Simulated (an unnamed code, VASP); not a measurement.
# How long does r²SCAN take for ZrHgS3?

The system is a crystal of composition ZrHgS3. A relaxation of cell and atoms at the r²SCAN+rVV10 level (10 atoms, 4×4×4 k mesh) finished in 82 s in the unnamed code, on 4 threads of an Arm Neoverse V1.

Starting cell: 10 atoms, space group R-3, edges of 7.069 Å, angles of 55.2°, 22.17 Å³ per atom. Relaxation of cell and atoms, run with the unnamed code. Further output: fields on a grid. Settings: plane waves to 500 eV with PAW; a 4×4×4 k mesh; no spin polarisation. r²SCAN+rVV10 took 82 s on 4 threads of an Arm Neoverse V1. Result: relaxed volume 22.63 Å³/atom, gap 1.16 eV.

The cell is the same as at the start above. Single point with forces and stress, computed with VASP 6.6.1. Settings: plane waves to 500 eV with PAW (Hg, S, Zr_sv); a 4×4×4 k mesh; no spin polarisation; PBEsol. Result: gap 0.83 eV, pressure 0.2 GPa, largest force 0.045 eV/Å.

The r²SCAN+rVV10 run was launched with `dft run input.yaml --threads 4 --pin off --max-ram 4608MiB --backend cpu --events-out ev --progress --plain --runs-dir out`.

Times are wall-clock times, each measured once on a shared host, where other jobs can slow it. The unnamed code was a development build of December 2026, and later builds may differ in speed. Gaps are read on the k mesh, which can miss the band edges. Results belong to these settings; their convergence is not shown here.
